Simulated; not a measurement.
# CHCuSi: results and run times by method

CHCuSi (SMILES [SiH]#[C][Cu]) has 4 atoms, and is taken here as neutral and with spin multiplicity 1. A run at the r²SCAN-D4/def2-SVP level (68 basis functions) needed 1.9 s, on 1 thread of an Arm Neoverse V2. Every run below took under ten seconds.

Neighbour distances: Cu–C 1.89 Å, Si–C 1.67 Å, Si–H 1.45 Å. Single points, computed with an electronic-structure code. Each one ran with 1 thread of an Arm Neoverse V2.

| Method | Basis | Energy (hartree) | Wall time | Notes |
| --- | --- | --- | --- | --- |
| r²SCAN-D4 | def2-SVP (68 functions) | −1968.12422 | 1.9 s | no search from other starts |
| HF | STO-3G (33 functions) | −1943.69309 | 4.2 s |  |

No cost ratio is given, since the runs differ in settings.

The r²SCAN-D4/def2-SVP run was launched with `dft run input.yaml --threads 1 --pin off --max-ram 2610MiB --events-out events.jsonl --progress --plain --runs-dir runs`.

Each time is the wall time of a single run on a shared host, where other jobs can slow it. The times of the program are those of a development build of December 2026. Unless noted, its times include a search for a lower state from other starts. Results belong to these settings; their convergence is not shown here.
